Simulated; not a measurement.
K64BS32: results and run times by method

The system is a supercell of composition K64BS32 with a charge of +2 per cell. A run at the HSE06 level (97 atoms, 1×1×1 shifted k mesh) needed 4.0 min, on one NVIDIA GB300 GPU and 8 threads of an Arm Neoverse V2. Every run below took under five minutes.

Cell: 97 atoms, edges of 14.685 Å, angles of 90°, 32.65 Å³ per atom. Single point with forces, populations and analysis of states, run with an electronic-structure code. Settings: plane waves to 420 eV with PAW; a 1×1×1 shifted k mesh; spin-polarised; symmetry off. HSE06 took 4.0 min on one NVIDIA GB300 GPU and 8 threads of an Arm Neoverse V2. Result: largest force 0.046 eV/Å.

At one k point in this cell, the results of HSE06 may be off.

Starting cell: 97 atoms, edges of 14.685 Å, angles of 90°, 32.65 Å³ per atom. Its atoms' positions may differ from those above. Relaxation of the atoms, computed with an electronic-structure code. Further output: populations. Settings: plane waves to 420 eV with PAW; a 1×1×1 shifted k mesh; spin-polarised; symmetry off. PBEsol took 2.1 min on one NVIDIA GB300 GPU and 8 threads of an Arm Neoverse V2. Result: gap 1.02 eV, net moment 1.00 μB.

The HSE06 run was launched with:
    dft run in.yaml --threads 8 --pin off --max-ram 118750MiB --runs-dir r --events-out ev --progress --plain --backend cuda --devices 0,

Times are wall-clock times, each measured once on a shared host, where other jobs can slow it. Other jobs may have used the GPU too. The times of the program are those of a development build of December 2026. With spin, its times can include a search for a lower state. Gaps lie between the cell's highest filled and lowest empty level on the k mesh. Results belong to these settings; their convergence is not shown here.
